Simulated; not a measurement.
# The cost of calculations on C2H10NSbSi

C2H10NSbSi (SMILES C[SiH2][NH][SbH][CH3]) has 15 atoms, and is taken here as neutral and with spin multiplicity 3, which need not be its ground state. A run at the PBE0/def2-SVPD level (196 basis functions) took 40 s, on 2 threads of an Arm Neoverse V2. Every run below took under a minute.

Neighbour distances include: Sb–N 2.05 Å, C–Sb 2.17 Å, Si–N 1.73 Å, Si–C 1.88 Å. Single point, computed with an electronic-structure code. Settings: def2-SVPD (196 functions); unrestricted; core potential. PBE0 took 40 s on 2 threads of an Arm Neoverse V2. Result: energy −666.11088 hartree.

Another geometry was used too. Neighbour distances include: Sb–N 2.04 Å, C–Sb 2.16 Å, Si–N 1.72 Å, Si–C 1.89 Å. Single point, computed with an electronic-structure code. Settings: def2-SVP (136 functions); unrestricted; no search from other starts; core potential. r²SCAN-D4 took 6.9 s on 2 threads of an Arm Neoverse V2. Result: energy −666.38355 hartree.

The PBE0/def2-SVPD run was launched with `dft run input.yaml --threads 2 --pin off --max-ram 6090MiB --events-out events.jsonl --progress --plain --runs-dir runs`.

Times are wall-clock times, each measured once on a host shared with other jobs, which makes it rough. The program was a development build of December 2026, and later builds may differ in speed. Unless noted, its times include a search for a lower state from other starts. Results belong to these settings; their convergence is not shown here.
